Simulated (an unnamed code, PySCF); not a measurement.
# Timings for C4H3BF2O: PBE, CCSD(T) and more

C4H3BF2O (SMILES FB(F)c1ccco1) has 11 atoms, and is taken here as neutral and with spin multiplicity 1. A run at the CCSD(T)/def2-SVP level (127 basis functions) finished in the unnamed code, on 2 threads of an Intel Xeon at 2.7 GHz.

Neighbour distances include: B–F 1.32 Å, C–O 1.33 to 1.36 Å, C–C 1.37 to 1.42 Å, B–C 1.53 Å. NMR calculations, run with PySCF 2.14.0 (with in-house routines). Settings: pcSseg-1 (151 functions); density fitting. Each one ran with 1 thread of an Arm Neoverse V1.

| Method | Mean C shielding (ppm) | Mean H shielding (ppm) | HOMO–LUMO gap (eV) | Wall time |
| --- | --- | --- | --- | --- |
| LDA | 38.5 | 23.59 | 4.12 | 17 s |
| PBE | 43.5 | 24.03 | 4.15 | 21 s |
| B3LYP | 39.2 | 24.17 | 5.63 | 14 s |
| LC-ωPBE | 44.5 | 23.95 | 10.80 | 25 s |
| PBE0 | 45.1 | 23.95 | 6.04 | 14 s |

At the same numerical settings on the same kind of machine, PBE0 took about 0.67 times as long as PBE. A ratio under one can come from fewer iterations or a quieter host.

Another geometry was used too. Neighbour distances include: C–O 1.34 to 1.37 Å, B–F 1.32 to 1.33 Å, C–C 1.37 to 1.42 Å, B–C 1.53 Å. Single points, computed with the unnamed code. Each one ran with 2 threads of an Intel Xeon at 2.7 GHz.

| Method | Basis | Energy (hartree) | Correlation energy (hartree) | Notes |
| --- | --- | --- | --- | --- |
| MP2 | def2-TZVPP (290 functions) | −453.38380 | −1.44007 | 8 frozen orbitals |
| CCSD(T) | def2-SVP (127 functions) | −452.61289 | −1.20731 | 8 frozen orbitals |

Another geometry was used too. Neighbour distances include: C–O 1.33 to 1.36 Å, B–F 1.32 Å, C–C 1.37 to 1.40 Å, B–C 1.53 Å. Single point, computed with the unnamed code. Settings: def2-SVP (127 functions); no search from other starts. r²SCAN-D4 result: energy −453.53692 hartree.

The CCSD(T)/def2-SVP run was launched with `dft run input.yaml --threads 2 --pin off --max-ram 4350MiB --events-out events.jsonl --progress --plain --runs-dir runs`.

Each time is the wall time of a single run on a host shared with other jobs, which makes it rough. The results hold for the settings shown, and need not be converged.
